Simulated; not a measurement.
# Timings for C2H7BeSi: r²SCAN and PBE0

C2H7BeSi (SMILES [BeH][CH2][SiH+]C) has 11 atoms, and is taken here with a charge of +1 and with spin multiplicity 3, which need not be its ground state. A run at the PBE0/def2-TZVPD level (202 basis functions) finished in 14 s, on 2 threads of an Arm Neoverse V1. Every run below took under a minute.

Neighbour distances include: Si–C 1.79 to 1.83 Å, Be–C 1.73 Å, Si–H 1.48 Å, C–H 1.10 to 1.11 Å. Single point, computed with an electronic-structure code. Settings: def2-TZVPD (202 functions); unrestricted. PBE0 took 14 s on 2 threads of an Arm Neoverse V1. Result: energy −383.99694 hartree.

Another geometry was used too. Neighbour distances include: Si–C 1.85 to 1.88 Å, Be–C 1.77 Å, Si–H 1.46 Å, C–H 1.09 to 1.10 Å. Single point, run with an electronic-structure code. Settings: def2-SVP (90 functions); unrestricted; no search from other starts. r²SCAN-D4 took 3.3 s on 2 threads of an Arm Neoverse V1. Result: energy −383.95514 hartree.

The PBE0/def2-TZVPD run was launched with `dft run input.yaml --threads 2 --pin off --max-ram 4350MiB --events-out events.jsonl --progress --plain --runs-dir runs`.

Each time is the wall time of a single run on a shared host, where other jobs can slow it. The program was a development build of December 2026, and later builds may differ in speed. Unless noted, its times include a search for a lower state from other starts. Results belong to these settings; their convergence is not shown here.
